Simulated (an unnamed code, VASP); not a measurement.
# In12Al4Sb4As12 at 3 levels of theory: results, times and hardware

The system is an interface cell of composition In12Al4Sb4As12. A run at the HSE06 level (32 atoms, 4×4×1 k mesh) finished in 97 s in the unnamed code, on one NVIDIA GB300 GPU and 8 threads of an Arm Neoverse V2.

Cell: 32 atoms, edges of 4.304, 4.304 and 48.915 Å, angles of 90°. Single points with forces, populations and analysis of states, computed with the unnamed code. Settings: a 4×4×1 k mesh; no spin polarisation. Each run used one NVIDIA GB300 GPU and 8 threads of an Arm Neoverse V2.
- r²SCAN (plane waves to 500 eV with PAW): 7.3 s; gap 0.24 eV, largest force 0.044 eV/Å
- HSE06 (plane waves to 420 eV with PAW): 97 s; gap 0.47 eV, largest force 0.079 eV/Å

No cost ratio is given, since the runs differ in settings.

The cell is the same as above. Single point with forces, stress and fields on a grid, run with VASP 6.6.1. Settings: plane waves to 400 eV with PAW (Al, As, In_d, Sb); a 6×6×1 k mesh; no spin polarisation. PBEsol result: gap 0.05 eV, largest force 0.032 eV/Å.

The HSE06 run was launched with `dft run in.yaml --threads 8 --pin off --max-ram 118750MiB --runs-dir r --events-out ev --progress --plain --backend cuda --devices 0,`.

Times are wall-clock times, each measured once on a host shared with other jobs, which makes it rough. Other jobs may have used the GPU too. The times of the unnamed code are those of a development build of December 2026. Gaps lie between the cell's highest filled and lowest empty level on the k mesh. The results hold for the settings shown, and need not be converged.
